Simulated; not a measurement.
# Timings for C3H8GeO: r²SCAN, CCSD(T) and more

C3H8GeO (SMILES [CH3][GeH2][C](C)=O) has 13 atoms, and is taken here as neutral and with spin multiplicity 1. A run at the CCSD(T)/def2-SVP level (128 basis functions) finished in 18 s, on 2 threads of an Intel Xeon. Every run below took under a minute.

Neighbour distances include: Ge–C 1.96 to 2.03 Å, C–O 1.21 Å, C–C 1.51 Å, Ge–H 1.55 Å. Single points, computed with an electronic-structure code. Hardware for each run: 2 threads of an Intel Xeon.
- MP2 (def2-TZVPP, 284 functions; 13 frozen orbitals): 12 s; energy −2269.56018 hartree, correlation energy −1.00301 hartree
- CCSD(T) (def2-SVP, 128 functions; 13 frozen orbitals): 18 s; energy −2268.97581 hartree, correlation energy −0.90644 hartree

No cost ratio is given, since the runs differ in settings.

Another geometry was used too. Neighbour distances include: Ge–C 1.97 to 2.02 Å, C–O 1.20 Å, C–C 1.50 Å, Ge–H 1.50 to 1.51 Å. Single point, computed with an electronic-structure code. Settings: def2-SVP (128 functions); no search from other starts. r²SCAN-D4 took 2.0 s on 2 threads of an Intel Xeon. Result: energy −2270.82286 hartree.

The CCSD(T)/def2-SVP run was launched with `dft run input.yaml --threads 2 --pin off --max-ram 4350MiB --events-out events.jsonl --progress --plain --runs-dir runs`.

Each time is the wall time of a single run on a host shared with other jobs, which makes it rough. The times of the program are those of a development build of December 2026. Unless noted, its times include a search for a lower state from other starts. The results hold for the settings shown, and need not be converged.
